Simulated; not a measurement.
# CH6BClGe at 2 levels of theory: results, times and hardware

CH6BClGe (SMILES [BH3-][Ge+]([CH3])[Cl]) has 10 atoms, and is taken here as neutral and with spin multiplicity 1. A run at the r²SCAN-D4/def2-SVP level (108 basis functions) took 4.5 s, on 1 thread of an Arm Neoverse V1.

Neighbour distances include: Ge–Cl 2.15 Å, Ge–C 2.05 Å, B–Ge 2.16 Å, C–H 1.09 Å. Single points, computed with an electronic-structure code. Hardware for each run: 1 thread of an Arm Neoverse V1.
- r²SCAN-D4 (def2-SVP, 108 functions; no search from other starts): 4.5 s; energy −2603.24027 hartree
- HF (STO-3G, 43 functions): 0.60 s; energy −2571.62031 hartree

No ratio is drawn from the two times, since the runs differ in settings.

The r²SCAN-D4/def2-SVP run was launched with `dft run input.yaml --threads 1 --pin off --max-ram 2610MiB --events-out events.jsonl --progress --plain --runs-dir runs`.

Times are wall-clock times, each measured once on a host shared with other jobs, which makes it rough. The times of the program are those of a development build of December 2026. Unless noted, its times include a search for a lower state from other starts. The results hold for the settings shown, and need not be converged.
